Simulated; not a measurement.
What LDA and CCSD(T) cost for C2H4BrNO

C2H4BrNO (SMILES COC(=N)Br) has 9 atoms, and is taken here as neutral and with spin multiplicity 1. A run at the CCSD(T)/def2-TZVPP level (228 basis functions) finished in 93 s, on 4 threads of an Intel Xeon Platinum 8488C (Sapphire Rapids). Every run below took under five minutes.

Neighbour distances include: C–Br 1.89 Å, C–O 1.34 to 1.42 Å, C–N 1.25 Å, N–H 1.02 Å. Single points, computed with an electronic-structure code. Each run used 4 threads of an Intel Xeon Platinum 8488C (Sapphire Rapids).

Method      Basis                       Energy (hartree)  Correlation energy (hartree)  HOMO–LUMO gap (eV)  Dipole (D)  Wall time  Notes
LDA         def2-TZVPP (228 functions)  −2777.55795       –                             5.62                –           0.95 s
BLYP-D4     def2-TZVPP (228 functions)  −2782.79466       –                             5.62                –           1.4 s
B97M-V      def2-TZVPP (228 functions)  −2782.31891       –                             6.53                –           4.7 s
r²SCAN-D4   def2-TZVPP (228 functions)  −2782.68679       –                             6.30                3.69        2.8 s      also forces
HSE06-D4    def2-TZVPP (228 functions)  −2782.27693       –                             7.39                –           2.3 s
PBE0-D4     def2-TZVPP (228 functions)  −2782.28323       –                             8.17                –           1.9 s
r²SCANh-D4  def2-TZVPP (228 functions)  −2782.67298       –                             7.22                –           3.1 s
PBE-QIDH    def2-TZVPP (228 functions)  −2781.93506       –                             –                   –           3.8 s      13 frozen orbitals
MP2         def2-QZVPP (437 functions)  −2781.32310       −1.41620                      –                   –           16 s       13 frozen orbitals
RPA@PBE     def2-TZVPP (228 functions)  −2781.39874       −1.61389                      –                   –           3.2 s      13 frozen orbitals
CCSD(T)     def2-TZVPP (228 functions)  −2780.95729       −1.10933                      –                   –           93 s       13 frozen orbitals

At the same numerical settings on the same kind of machine, PBE-QIDH/def2-TZVPP took about 2.6 times as long as BLYP-D4/def2-TZVPP, RPA@PBE/def2-TZVPP about 2.2 times and CCSD(T)/def2-TZVPP about 64 times. No ratio to BLYP-D4/def2-TZVPP is drawn for r²SCAN-D4/def2-TZVPP or MP2/def2-QZVPP, since the runs differ in settings.

The CCSD(T)/def2-TZVPP run was launched with:
    dft run in.yaml --threads 4 --pin off --events-out ev --progress --plain --max-ram 10444MiB

Each time is the wall time of a single run on a shared host, where other jobs can slow it. The times of the program are those of a development build of December 2026. Unless noted, its times include a search for a lower state from other starts. The results hold for the settings shown, and need not be converged.
